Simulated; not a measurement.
# CHB2Se: results and run times by method

CHB2Se (SMILES [Se-]C1=BB1) has 5 atoms, and is taken here with a charge of −1 and with spin multiplicity 1. A run at the r²SCAN-D4/def2-SVPD level (109 basis functions) finished in 1.4 s, on 2 threads of an Intel Xeon Platinum 8488C (Sapphire Rapids). Every run below took under ten seconds.

Neighbour distances: C–Se 1.86 Å, B–C 1.40 to 1.60 Å, B–B 1.50 Å, B–H 1.17 Å. Single points, run with an electronic-structure code. Each run used 2 threads of an Intel Xeon Platinum 8488C (Sapphire Rapids).

| Method | Basis | Energy (hartree) | Wall time | Notes |
| --- | --- | --- | --- | --- |
| r²SCAN-D4 | def2-SVPD (109 functions) | −2489.49772 | 1.4 s | no search from other starts |
| HF | STO-3G (34 functions) | −2460.02069 | 0.20 s |  |

No ratio is drawn from the two times, since the runs differ in settings.

The r²SCAN-D4/def2-SVPD run was launched with `dft run input.yaml --threads 2 --pin off --max-ram 4350MiB --events-out events.jsonl --progress --plain --runs-dir runs`.

Times are wall-clock times, each measured once on a shared host, where other jobs can slow it. The program was a development build of December 2026, and later builds may differ in speed. Unless noted, its times include a search for a lower state from other starts. The results hold for the settings shown, and need not be converged.
